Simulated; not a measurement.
# How long does CCSD(T) take for ZnB7?

ZnB7 has 8 atoms, and is taken here with a charge of −1 and with spin multiplicity 1. A run at the CCSD(T)/def2-SVPD level (174 basis functions) took 37 s, on 4 threads of an Intel Xeon Platinum 8259CL (Cascade Lake), building on an earlier run.

Neighbour distances: Zn–B 2.00 to 2.38 Å, B–B 1.52 to 1.82 Å. Single points, computed with an electronic-structure code. Settings: no search from other starts; started from an earlier run. Hardware for each run: 4 threads of an Intel Xeon Platinum 8259CL (Cascade Lake).

| Method | Basis | Energy (hartree) | Correlation energy (hartree) | HOMO–LUMO gap (eV) | Wall time | Notes |
| --- | --- | --- | --- | --- | --- | --- |
| LDA | def2-TZVPD (310 functions) | −1948.41028 | – | 1.14 | 3.6 s |  |
| PBE-D4 | def2-TZVPD (310 functions) | −1952.68042 | – | 1.11 | 7.0 s | also forces |
| r²SCAN-D4 | def2-TZVPD (310 functions) | −1953.07743 | – | 1.22 | 8.0 s |  |
| HSE06-D4 | def2-TZVPD (310 functions) | −1952.69073 | – | 1.64 | 10 s |  |
| PBE0-D4 | def2-TZVPD (310 functions) | −1952.70378 | – | 2.34 | 14 s |  |
| PBE-QIDH | def2-TZVPD (310 functions) | −1952.37193 | – | – | 16 s | 16 frozen orbitals |
| MP2 | def2-TZVPD (310 functions) | −1951.46795 | −1.14900 | – | 39 s | 16 frozen orbitals |
| CCSD(T) | def2-SVPD (174 functions) | −1950.90777 | −1.00520 | – | 37 s | 16 frozen orbitals |

No ratio to PBE-D4/def2-TZVPD is drawn for the higher levels, since the runs differ in settings.

The CCSD(T)/def2-SVPD run was launched with `dft run in.yaml --threads 4 --pin off --events-out ev --progress --plain --max-ram 4787MiB`.

Each time is the wall time of a single run on a shared host, where other jobs can slow it. The program was a development build of December 2026, and later builds may differ in speed. Results belong to these settings; their convergence is not shown here.
